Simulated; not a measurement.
# MoIr2: results and run times by method

The system is a crystal of composition MoIr2. A run at the r²SCAN level (6 atoms, 8×8×8 k mesh) needed 30 s, on 1 thread of an Intel Xeon Platinum 8488C (Sapphire Rapids). Every run below took under five minutes.

Cell: 6 atoms, space group Cmcm, edges of 4.830, 4.830 and 4.376 Å, angles of 90°, 90° and 60.4°, 14.79 Å³ per atom. Single points with forces and stress, computed with an electronic-structure code. Settings: an 8×8×8 k mesh; no spin polarisation. Hardware for each run: 1 thread of an Intel Xeon Platinum 8488C (Sapphire Rapids).

| Method | Basis | Gap (eV) | Pressure (GPa) | Largest force (eV/Å) | Wall time | Notes |
| --- | --- | --- | --- | --- | --- | --- |
| PBE | PAW, 420 eV | none | 0.0 | 0.003 | 1.8 min | also bands on a path, DOS, Bader charges, populations and fields on a grid |
| r²SCAN | PAW, 500 eV | none | −5.9 | 0.114 | 30 s |  |

No cost ratio is given, since the runs differ in settings.

The r²SCAN run was launched with `dft run input.yaml --threads 1 --pin off --max-ram 2560MiB --backend cpu --events-out ev --progress --plain --runs-dir out`.

Each time is the wall time of a single run on a host shared with other jobs, which makes it rough. The times of the program are those of a development build of December 2026. Results belong to these settings; their convergence is not shown here.
